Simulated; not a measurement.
# CH7GeSi at 2 levels of theory: results, times and hardware

CH7GeSi (SMILES [CH3][GeH][SiH3]) has 10 atoms, and is taken here as neutral and with spin multiplicity 4, which need not be its ground state. A run at the ωB97X/cc-pVTZ level (205 basis functions) took 53 s, on 4 threads of an Intel Xeon Platinum 8488C (Sapphire Rapids). Every run below took under a minute.

Neighbour distances include: Ge–Si 2.37 Å, Ge–C 1.96 Å, Ge–H 1.55 Å, Si–H 1.49 Å. Single point with forces, computed with an electronic-structure code. Settings: def2-mTZVP (98 functions); unrestricted. RPBE took 7.5 s on 4 threads of an Intel Xeon Platinum 8488C (Sapphire Rapids). Result: energy −2408.43090 hartree, dipole 0.80 D.

Another geometry was used too. Neighbour distances include: Ge–Si 2.30 Å, Ge–C 2.08 Å, Ge–H 1.31 Å, Si–H 1.36 to 1.59 Å. The geometry need not be a minimum. Single point with forces, run with an electronic-structure code. Settings: cc-pVTZ (205 functions); unrestricted; density fitting. ωB97X took 53 s on 4 threads of an Intel Xeon Platinum 8488C (Sapphire Rapids). Result: energy −2408.57544 hartree, dipole 1.87 D.

The ωB97X/cc-pVTZ run was launched with `dft run in.yaml --threads 4 --pin off --events-out ev --progress --plain --max-ram 10444MiB`.

Times are wall-clock times, each measured once on a host shared with other jobs, which makes it rough. The times of the program are those of a development build of December 2026. Unless noted, its times include a search for a lower state from other starts. Results belong to these settings; their convergence is not shown here.
